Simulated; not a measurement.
# What PBE and r²SCAN cost for BaH4O3

The system is a crystal of composition BaH4O3. A run at the r²SCAN level (16 atoms, 4×6×4 k mesh) took 77 s, on 1 thread of an Intel Xeon Platinum 8375C (Ice Lake). Every run below took under five minutes.

Cell: 16 atoms, space group P2_1/m, edges of 6.265, 4.191 and 7.092 Å, angles of 90°, 114.1° and 90°, 10.63 Å³ per atom. Single points with forces, stress, populations and field gradients, computed with an electronic-structure code. Settings: a 4×6×4 k mesh; no spin polarisation. Hardware for each run: 1 thread of an Intel Xeon Platinum 8375C (Ice Lake).

| Method | Basis | Gap (eV) | Pressure (GPa) | Largest force (eV/Å) | Wall time |
| --- | --- | --- | --- | --- | --- |
| PBE | PAW, 420 eV | 4.38 | 1.9 | 0.441 | 41 s |
| r²SCAN | PAW, 500 eV | 4.93 | −0.6 | 0.173 | 77 s |

No ratio is drawn from the two times, since the runs differ in settings.

The r²SCAN run was launched with `dft run input.yaml --threads 1 --pin off --max-ram 2560MiB --backend cpu --events-out ev --progress --plain --runs-dir out`.

Each time is the wall time of a single run on a host shared with other jobs, which makes it rough. The program was a development build of December 2026, and later builds may differ in speed. Gaps are read on the k mesh, which can miss the band edges. The results hold for the settings shown, and need not be converged.
